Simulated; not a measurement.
# Timings for C2H5AlFN: LDA, CCSD(T) and more

C2H5AlFN (SMILES NC=[CH][AlH][F]) has 10 atoms, and is taken here as neutral and with spin multiplicity 1. A run at the CCSD(T)/def2-TZVPP level (236 basis functions) took 1.7 min, on 4 threads of an Arm Neoverse V2. Every run below took under five minutes.

Neighbour distances include: Al–F 1.66 Å, Al–C 1.89 Å, C–N 1.36 Å, C–C 1.35 Å. Single points, run with an electronic-structure code. Each run used 4 threads of an Arm Neoverse V2.

| Method | Basis | Energy (hartree) | Correlation energy (hartree) | HOMO–LUMO gap (eV) | Dipole (D) | Wall time | Notes |
| --- | --- | --- | --- | --- | --- | --- | --- |
| LDA | def2-TZVPP (236 functions) | −473.54247 | – | 3.82 | – | 1.1 s |  |
| BLYP-D4 | def2-TZVPP (236 functions) | −476.37594 | – | 3.81 | – | 1.7 s |  |
| B97M-V | def2-TZVPP (236 functions) | −476.31827 | – | 4.25 | – | 6.5 s |  |
| r²SCAN-D4 | def2-TZVPP (236 functions) | −476.27217 | – | 4.31 | 4.16 | 3.7 s | also forces |
| HSE06-D4 | def2-TZVPP (236 functions) | −476.03177 | – | 4.94 | – | 2.5 s |  |
| PBE0-D4 | def2-TZVPP (236 functions) | −476.04971 | – | 5.71 | – | 2.3 s |  |
| r²SCANh-D4 | def2-TZVPP (236 functions) | −476.25777 | – | 4.99 | – | 4.1 s |  |
| PBE-QIDH | def2-TZVPP (236 functions) | −475.92419 | – | – | – | 4.4 s | 9 frozen orbitals |
| MP2 | def2-QZVPP (448 functions) | −475.57214 | −0.92687 | – | – | 17 s | 9 frozen orbitals |
| RPA@PBE | def2-TZVPP (236 functions) | −475.94911 | −1.37946 | – | – | 4.6 s | 9 frozen orbitals |
| CCSD(T) | def2-TZVPP (236 functions) | −475.54936 | −0.92257 | – | – | 1.7 min | 9 frozen orbitals |

At the same numerical settings on the same kind of machine, PBE-QIDH/def2-TZVPP took about 4.2 times as long as LDA/def2-TZVPP, RPA@PBE/def2-TZVPP about 4.3 times and CCSD(T)/def2-TZVPP about 95 times. No ratio to LDA/def2-TZVPP is drawn for r²SCAN-D4/def2-TZVPP or MP2/def2-QZVPP, since the runs differ in settings.

The CCSD(T)/def2-TZVPP run was launched with `dft run in.yaml --threads 4 --pin off --events-out ev --progress --plain --max-ram 10444MiB`.

Each time is the wall time of a single run on a host shared with other jobs, which makes it rough. The times of the program are those of a development build of December 2026. Unless noted, its times include a search for a lower state from other starts. Results belong to these settings; their convergence is not shown here.
